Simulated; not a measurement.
# The cost of calculations on C5H3FO2S

C5H3FO2S (SMILES O=C1OC(=S)C=C1CF) has 12 atoms, and is taken here as neutral and with spin multiplicity 1. A run at the CCSD(T)/def2-SVP level (145 basis functions) took 51 s, on 4 threads of an Arm Neoverse V1. Every run below took under a minute.

Neighbour distances include: C–S 1.62 Å, C–F 1.36 Å, C–O 1.19 to 1.38 Å, C–C 1.34 to 1.48 Å. Single points, computed with an electronic-structure code. Hardware for each run: 4 threads of an Arm Neoverse V1.
- PBE0 (def2-SVPD, 220 functions; also forces): 7.5 s; energy −839.76449 hartree, HOMO–LUMO gap 3.69 eV, dipole 2.56 D
- MP2 (def2-TZVPP, 332 functions; 13 frozen orbitals): 15 s; energy −839.59022 hartree, correlation energy −1.64072 hartree
- CCSD(T) (def2-SVP, 145 functions; 13 frozen orbitals): 51 s; energy −838.67955 hartree, correlation energy −1.39243 hartree

No ratio to PBE0/def2-SVPD is drawn for MP2/def2-TZVPP or CCSD(T)/def2-SVP, since the runs differ in settings.

Another geometry was used too. Neighbour distances include: C–S 1.62 Å, C–F 1.37 Å, C–O 1.19 to 1.37 Å, C–C 1.35 to 1.49 Å. Single point, run with an electronic-structure code. Settings: def2-SVP (145 functions); no search from other starts. r²SCAN-D4 took 2.2 s on 4 threads of an Arm Neoverse V1. Result: energy −840.09582 hartree.

The CCSD(T)/def2-SVP run was launched with `dft run input.yaml --threads 4 --pin off --max-ram 7830MiB --events-out events.jsonl --progress --plain --runs-dir runs`.

Times are wall-clock times, each measured once on a host shared with other jobs, which makes it rough. The program was a development build of December 2026, and later builds may differ in speed. Unless noted, its times include a search for a lower state from other starts. Results belong to these settings; their convergence is not shown here.
